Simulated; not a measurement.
# The cost of calculations on C3H7AlOSi

C3H7AlOSi (SMILES CC#C[SiH2][O][AlH2]) has 13 atoms, and is taken here as neutral and with spin multiplicity 1. A run at the CCSD(T)/def2-SVP level (127 basis functions) took 26 s, on 2 threads of an Intel Xeon at 2.7 GHz.

Neighbour distances include: Si–O 1.65 Å, Al–O 1.70 Å, Si–C 1.83 Å, C–C 1.22 to 1.45 Å. Single points, computed with an electronic-structure code. Each one ran with 2 threads of an Intel Xeon at 2.7 GHz.
- MP2 (def2-TZVPP, 306 functions; 14 frozen orbitals): 19 s; energy −724.45705 hartree, correlation energy −0.90630 hartree
- CCSD(T) (def2-SVP, 127 functions; 14 frozen orbitals): 26 s; energy −723.94467 hartree, correlation energy −0.81139 hartree

No cost ratio is given, since the runs differ in settings.

Another geometry was used too. Neighbour distances include: Si–O 1.65 Å, Al–O 1.66 Å, Si–C 1.85 Å, C–C 1.21 to 1.45 Å. Single point, computed with an electronic-structure code. Settings: def2-SVP (127 functions); no search from other starts. r²SCAN-D4 took 3.3 s on 2 threads of an Intel Xeon at 2.7 GHz. Result: energy −725.22500 hartree.

The CCSD(T)/def2-SVP run was launched with `dft run input.yaml --threads 2 --pin off --max-ram 4350MiB --events-out events.jsonl --progress --plain --runs-dir runs`.

Each time is the wall time of a single run on a shared host, where other jobs can slow it. The times of the program are those of a development build of December 2026. Unless noted, its times include a search for a lower state from other starts. The results hold for the settings shown, and need not be converged.
